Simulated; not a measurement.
# Timings for CH2FNSSi: PBE, CCSD(T) and more

CH2FNSSi has 7 atoms, and is taken here with a charge of +1 and with spin multiplicity 2. A run at the CCSD(T)/cc-pVDZ level (88 basis functions) needed 1.7 min, on 1 thread of an Arm Neoverse V2. Every run below took under five minutes.

Neighbour distances include: Si–S 2.17 Å, C–S 1.78 Å, Si–N 1.75 Å, Si–C 2.19 Å. Single points, computed with an electronic-structure code. Settings: cc-pVDZ (88 functions); unrestricted. Each run used 1 thread of an Arm Neoverse V2.

| Method | Energy (hartree) | Correlation energy (hartree) | Wall time | Notes |
| --- | --- | --- | --- | --- |
| PBE | −880.72074 | – | 24 s |  |
| SVWN5 | −877.29417 | – | 14 s |  |
| r²SCAN | −881.09382 | – | 59 s |  |
| HF | −879.06186 | – | 13 s |  |
| B3LYP | −881.26443 | – | 29 s |  |
| BHLYP | −881.13902 | – | 26 s |  |
| PBE0 | −880.77630 | – | 27 s |  |
| B2PLYP | −880.80655 | – | 35 s | 13 frozen orbitals |
| MP2 | −879.71468 | −0.65282 | 11 s | 13 frozen orbitals |
| CCSD(T) | −879.78517 | −0.72332 | 1.7 min | 13 frozen orbitals |

No ratio to PBE is drawn for the higher levels, because of different settings or searches for a lower state. ⟨S²⟩ of the unrestricted determinant reaches 0.91, against 0.75 for a pure spin state. MP2 gives 90 % of the correlation energy of CCSD(T).

The CCSD(T) run was launched with `dft run run.yaml --threads 1 --pin off --max-ram 2610MiB --events-out events.jsonl --progress --plain --runs-dir runs`.

Each time is the wall time of a single run on a host shared with other jobs, which makes it rough. The times of the program are those of a development build of December 2026. Unless noted, its times include a search for a lower state from other starts. The results hold for the settings shown, and need not be converged.
